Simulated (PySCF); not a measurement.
# How long does B3LYP take for GeSiN2H8?

GeSiN2H8 (SMILES [SiH3]N[NH][GeH3]) has 12 atoms, and is taken here as neutral and with spin multiplicity 1. A run at the B3LYP-D3(BJ)/def2-TZVP level (195 basis functions) finished in 28 s in PySCF, on 1 thread of an Intel Xeon at 2.5 GHz. Every run below took under a minute.

Neighbour distances include: Ge–N 1.84 Å, Si–N 1.74 Å, N–N 1.39 Å, Ge–H 1.54 to 1.55 Å. Single points, computed with PySCF 2.14.0 (with in-house routines). Settings: density fitting. Each run used 1 thread of an Intel Xeon at 2.5 GHz.
- HF (aug-pcseg-1, 181 functions): 6.0 s; energy −2477.50095 hartree, HOMO–LUMO gap 10.88 eV, dipole 0.63 D
- B3LYP-D3(BJ) (def2-TZVP, 195 functions): 28 s; energy −2480.92484 hartree, HOMO–LUMO gap 6.50 eV, dipole 0.78 D

No cost ratio is given, since the runs differ in settings.

Times are wall-clock times, each measured once on a host shared with other jobs, which makes it rough. The results hold for the settings shown, and need not be converged.
